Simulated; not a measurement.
The cost of calculations on VOF3

The system is a crystal of composition VOF3. A run at the r²SCAN level (20 atoms, 3×3×5 k mesh) took 82 s, on 1 thread of an Arm Neoverse V1.

Cell: 20 atoms, space group P-42_1m, edges of 8.079, 8.079 and 3.907 Å, angles of 90°, 12.75 Å³ per atom. Single points with forces and stress, computed with an electronic-structure code. Settings: no spin polarisation. Each run used 1 thread of an Arm Neoverse V1.

Method  Basis        k mesh  Gap (eV)  Pressure (GPa)  Largest force (eV/Å)  Wall time  Notes
PBE     PAW, 420 eV  2×2×4   3.20      2.7             0.496                 19 s
r²SCAN  PAW, 500 eV  3×3×5   3.58      −2.4            0.981                 82 s       also populations and field gradients

No ratio is drawn from the two times, since the runs differ in settings.

The r²SCAN run was launched with:
    dft run input.yaml --threads 1 --pin off --max-ram 2560MiB --backend cpu --events-out ev --progress --plain --runs-dir out

Each time is the wall time of a single run on a host shared with other jobs, which makes it rough. The times of the program are those of a development build of December 2026. Gaps are read on the k mesh, which can miss the band edges. Results belong to these settings; their convergence is not shown here.
